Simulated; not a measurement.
# What PBE and r²SCAN cost for Y4Sb3

The system is a crystal of composition Y4Sb3. A run at the r²SCAN level (14 atoms, 5×5×5 k mesh) needed 1.8 min, on 1 thread of an Arm Neoverse V2. Every run below took under five minutes.

Cell: 14 atoms, space group I-43d, edges of 7.971 Å, angles of 109.5°, 27.84 Å³ per atom. Single points with forces, stress, populations and field gradients, computed with an electronic-structure code. Settings: a 5×5×5 k mesh; no spin polarisation. Each run used 1 thread of an Arm Neoverse V2.
- PBE (plane waves to 420 eV with PAW; also fields on a grid): 60 s; no gap, pressure 0.1 GPa, largest force 0.018 eV/Å
- r²SCAN (plane waves to 500 eV with PAW): 1.8 min; no gap, pressure −0.1 GPa, largest force 0.018 eV/Å

No cost ratio is given, since the runs differ in settings.

The r²SCAN run was launched with `dft run input.yaml --threads 1 --pin off --max-ram 2560MiB --backend cpu --events-out ev --progress --plain --runs-dir out`.

Each time is the wall time of a single run on a host shared with other jobs, which makes it rough. The times of the program are those of a development build of December 2026. Results belong to these settings; their convergence is not shown here.
